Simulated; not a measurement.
# CoO2 at 6 levels of theory: results, times and hardware

CoO2 has 3 atoms, and is taken here with a charge of −1 and with spin multiplicity 1. A run at the CCSD(T)/def2-TZVPPD level (147 basis functions) took 43 s, on 4 threads of an Arm Neoverse N1, building on an earlier run. Every run below took under a minute.

Neighbour distances: Co–O 1.79 Å, O–O 1.44 Å. Single points, run with an electronic-structure code. Settings: no search from other starts; started from an earlier run. Hardware for each run: 4 threads of an Arm Neoverse N1.

| Method | Basis | Energy (hartree) | Correlation energy (hartree) | HOMO–LUMO gap (eV) | Wall time | Notes |
| --- | --- | --- | --- | --- | --- | --- |
| PBE-D4 | def2-TZVPD (128 functions) | −1532.82336 | – | – | 4.4 s | also forces |
| r²SCAN-D4 | def2-TZVPD (128 functions) | −1533.09010 | – | 0.29 | 3.1 s |  |
| B3LYP-D4 | def2-TZVPD (128 functions) | −1533.20869 | – | 2.04 | 3.8 s |  |
| PBE0-D4 | def2-TZVPD (128 functions) | −1532.75842 | – | 2.44 | 3.7 s |  |
| ωB97X-V | def2-TZVPD (128 functions) | −1532.94524 | – | 6.53 | 14 s |  |
| CCSD(T) | def2-TZVPPD (147 functions) | −1532.17128 | −1.29226 | – | 43 s | 7 frozen orbitals |

No ratio to PBE-D4/def2-TZVPD is drawn for the higher levels, since the runs differ in settings. The highest filled level lies above zero in at least one run, where the extra charge is then held only by the finite basis. The T1 diagnostic reaches 0.087, so coupled cluster is less dependable here than usual.

The CCSD(T)/def2-TZVPPD run was launched with `dft run in.yaml --threads 4 --pin off --events-out ev --progress --plain --max-ram 3916MiB`.

Each time is the wall time of a single run on a host shared with other jobs, which makes it rough. The times of the program are those of a development build of December 2026. The results hold for the settings shown, and need not be converged.
